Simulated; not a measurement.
# What PBE and MP2 cost for Mg3Se4

Mg3Se4 has 7 atoms, and is taken here with a charge of −1 and with spin multiplicity 4, which need not be its ground state. A run at the MP2/def2-SVPD level (227 basis functions) finished in 36 s, on 4 threads of an Arm Neoverse V1, building on an earlier run. Every run below took under a minute.

Neighbour distances: Mg–Se 2.51 to 2.71 Å, Mg–Mg 3.10 Å. Single points, run with an electronic-structure code. Settings: unrestricted; no search from other starts; started from an earlier run. Each run used 4 threads of an Arm Neoverse V1.
- LDA (def2-SVP, 182 functions): 5.5 s; energy −10188.91879 hartree
- PBE-D4 (def2-SVP, 182 functions): 12 s; energy −10203.62656 hartree
- r²SCAN-D4 (def2-SVP, 182 functions): 27 s; energy −10205.33987 hartree
- PBE0-D4 (def2-SVP, 182 functions): 20 s; energy −10203.97615 hartree
- MP2 (def2-SVPD, 227 functions; 39 frozen orbitals): 36 s; energy −10198.20203 hartree, correlation energy −1.03764 hartree

No ratio to PBE-D4/def2-SVP is drawn for r²SCAN-D4/def2-SVP, PBE0-D4/def2-SVP or MP2/def2-SVPD, because of different settings or a start from an earlier run. The highest filled level lies above zero in at least one run, where the extra charge is then held only by the finite basis.

The MP2/def2-SVPD run was launched with `dft run in.yaml --threads 4 --pin off --events-out ev --progress --plain --max-ram 4787MiB`.

Each time is the wall time of a single run on a shared host, where other jobs can slow it. The program was a development build of December 2026, and later builds may differ in speed. Results belong to these settings; their convergence is not shown here.
